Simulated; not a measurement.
# The cost of calculations on C4H3OS

C4H3OS (SMILES O=C1CC=C1[S-]) has 9 atoms, and is taken here with a charge of −1 and with spin multiplicity 1. A run at the CCSD(T)/def2-SVPD level (154 basis functions) needed 20 s, on 4 threads of an Arm Neoverse V2. Every run below took under a minute.

Neighbour distances: C–S 1.70 Å, C–O 1.21 Å, C–C 1.39 to 1.56 Å, C–H 1.09 to 1.11 Å. Single points, run with an electronic-structure code. Hardware for each run: 4 threads of an Arm Neoverse V2.
- MP2 (def2-TZVPPD, 290 functions; 10 frozen orbitals): 5.1 s; energy −626.73585 hartree, correlation energy −1.04729 hartree
- CCSD(T) (def2-SVPD, 154 functions; 10 frozen orbitals): 20 s; energy −626.25759 hartree, correlation energy −0.95020 hartree

No cost ratio is given, since the runs differ in settings.

Another geometry was used too. Neighbour distances: C–S 1.68 Å, C–O 1.21 Å, C–C 1.38 to 1.55 Å, C–H 1.08 to 1.10 Å. Single point, computed with an electronic-structure code. Settings: def2-SVPD (154 functions); no search from other starts. r²SCAN-D4 took 1.5 s on 4 threads of an Arm Neoverse V2. Result: energy −627.22304 hartree.

The CCSD(T)/def2-SVPD run was launched with `dft run input.yaml --threads 4 --pin off --max-ram 7830MiB --events-out events.jsonl --progress --plain --runs-dir runs`.

Each time is the wall time of a single run on a host shared with other jobs, which makes it rough. The program was a development build of December 2026, and later builds may differ in speed. Unless noted, its times include a search for a lower state from other starts. Results belong to these settings; their convergence is not shown here.
